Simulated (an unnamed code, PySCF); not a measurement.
# Timings for C2H9InS: PBE, CCSD(T) and more

C2H9InS (SMILES C[S+](C)[InH3-]) has 13 atoms, and is taken here as neutral and with spin multiplicity 1. A run at the CCSD(T)/def2-TZVPP level (280 basis functions) took 1.7 min in the unnamed code, on 4 threads of an AMD EPYC 9R45 (Zen 5).

Neighbour distances: In–S 2.75 Å, C–S 1.80 Å, In–H 1.73 to 1.74 Å, C–H 1.09 Å. Single points, run with the unnamed code. Settings: core potential. Hardware for each run: 4 threads of an AMD EPYC 9R45 (Zen 5).

| Method | Basis | Energy (hartree) | Correlation energy (hartree) | HOMO–LUMO gap (eV) | Dipole (D) | Wall time | Notes |
| --- | --- | --- | --- | --- | --- | --- | --- |
| LDA | def2-TZVPP (280 functions) | −667.47609 | – | 5.12 | – | 1.6 s |  |
| revPBE-D4 | def2-TZVPP (280 functions) | −669.94925 | – | 5.37 | – | 1.1 s |  |
| B97M-V | def2-TZVPP (280 functions) | −669.88149 | – | 5.79 | – | 4.0 s |  |
| r²SCAN-D4 | def2-TZVPP (280 functions) | −669.96257 | – | 5.95 | 4.33 | 2.2 s | also forces |
| BHLYP-D4 | def2-TZVPP (280 functions) | −669.84306 | – | 8.93 | – | 1.8 s |  |
| HSE06-D4 | def2-TZVPP (280 functions) | −669.71865 | – | 6.43 | – | 1.9 s |  |
| PBE0-D4 | def2-TZVPP (280 functions) | −669.73415 | – | 7.17 | – | 1.7 s |  |
| PBE-QIDH | def2-TZVPP (280 functions) | −669.42644 | – | – | – | 3.1 s | 11 frozen orbitals |
| MP2 | def2-QZVPP (536 functions) | −668.82802 | −1.08395 | – | – | 12 s | 11 frozen orbitals |
| RPA@PBE | def2-TZVPP (280 functions) | −669.08630 | −1.41842 | – | – | 3.0 s | 11 frozen orbitals |
| CCSD(T) | def2-TZVPP (280 functions) | −668.66800 | −0.94090 | – | – | 1.7 min | 11 frozen orbitals |

On like hardware and at like settings, PBE-QIDH/def2-TZVPP took about 2.0 times as long as LDA/def2-TZVPP, RPA@PBE/def2-TZVPP about 1.9 times and CCSD(T)/def2-TZVPP about 65 times. No ratio to LDA/def2-TZVPP is drawn for r²SCAN-D4/def2-TZVPP or MP2/def2-QZVPP, since the runs differ in settings.

Neighbour distances: In–S 2.75 Å, C–S 1.80 Å, In–H 1.73 to 1.74 Å, C–H 1.09 Å. Single points with forces, run with PySCF 2.14.0. Settings: def2-SVP (117 functions); core potential. Each one ran with 1 thread of an Intel Xeon at 2.7 GHz.

| Method | Energy (hartree) | HOMO–LUMO gap (eV) | Dipole (D) |
| --- | --- | --- | --- |
| PBE | −669.42540 | 5.39 | 4.36 |
| HF | −667.48936 | 12.80 | 4.38 |
| B3LYP | −669.81766 | 6.90 | 4.32 |

The CCSD(T)/def2-TZVPP run was launched with `dft run in.yaml --threads 4 --pin off --events-out ev --progress --plain --max-ram 10444MiB`.

Each time is the wall time of a single run on a shared host, where other jobs can slow it. The unnamed code was a development build of December 2026, and later builds may differ in speed. Unless noted, its times include a search for a lower state from other starts. Results belong to these settings; their convergence is not shown here.
